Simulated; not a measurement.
# LaNiSi: results and run times by method

The system is a crystal of composition LaNiSi. A relaxation of cell and atoms at the r²SCAN level (6 atoms, 10×10×10 k mesh) needed 87 s, on 8 threads of an Arm Neoverse V2. Every run below took under five minutes.

Starting cell: 6 atoms, space group I4_1md, edges of 7.612 Å, angles of 148°, 148° and 45.9°, 20.60 Å³ per atom. Relaxations of cell and atoms, computed with an electronic-structure code. Settings: a 10×10×10 k mesh; no spin polarisation. Each run used 8 threads of an Arm Neoverse V2.
- PBE (plane waves to 420 eV with PAW): 28 s; relaxed volume 20.52 Å³/atom, no gap
- PBEsol (plane waves to 420 eV with PAW): 55 s; relaxed volume 19.72 Å³/atom, no gap
- r²SCAN (plane waves to 500 eV with PAW; also fields on a grid): 87 s; relaxed volume 20.43 Å³/atom, no gap

No ratio to PBE is drawn for r²SCAN, since the runs differ in settings.

The r²SCAN run was launched with `dft run input.yaml --threads 8 --pin off --max-ram 14336MiB --backend cpu --events-out ev --progress --plain --runs-dir out`.

Times are wall-clock times, each measured once on a shared host, where other jobs can slow it. The times of the program are those of a development build of December 2026. The results hold for the settings shown, and need not be converged.
